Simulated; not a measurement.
Timings for In5Ga11P16: PBEsol and HSE06

The system is a periodic cell of composition In5Ga11P16. A run at the HSE06+SOC level (128 atoms, 1×1×1 k mesh) finished in 24 min, on one NVIDIA GB200 GPU and 8 threads of an Arm Neoverse V2.

Cell: 128 atoms, space group P1, edges of 15.772 Å, angles of 60°, 21.67 Å³ per atom. Single point with forces, populations and analysis of states, computed with an electronic-structure code. Settings: plane waves to 420 eV with PAW; a 1×1×1 k mesh; noncollinear spin. HSE06+SOC took 24 min on one NVIDIA GB200 GPU and 8 threads of an Arm Neoverse V2. Result: gap 2.13 eV, largest force 0.155 eV/Å.

Starting cell: 128 atoms, space group P1, edges of 15.768 Å, angles of 60°, 21.66 Å³ per atom. Relaxation of the atoms and part of the cell, computed with an electronic-structure code. Further output: populations. Settings: plane waves to 420 eV with PAW; a 1×1×1 shifted k mesh; no spin polarisation. PBEsol took 8.5 s on one NVIDIA GB200 GPU and 8 threads of an Arm Neoverse V2. Result: relaxed volume 21.67 Å³/atom, gap 1.61 eV.

The HSE06+SOC run was launched with:
    dft run in.yaml --threads 8 --pin off --max-ram 118750MiB --runs-dir r --events-out ev --progress --plain --backend cuda --devices 0, --max-vram 170GiB

Each time is the wall time of a single run on a host shared with other jobs, which makes it rough. Other jobs may have used the GPU too. The program was a development build of December 2026, and later builds may differ in speed. With spin, its times can include a search for a lower state. Gaps are read on the k mesh, which can miss the band edges. The results hold for the settings shown, and need not be converged.
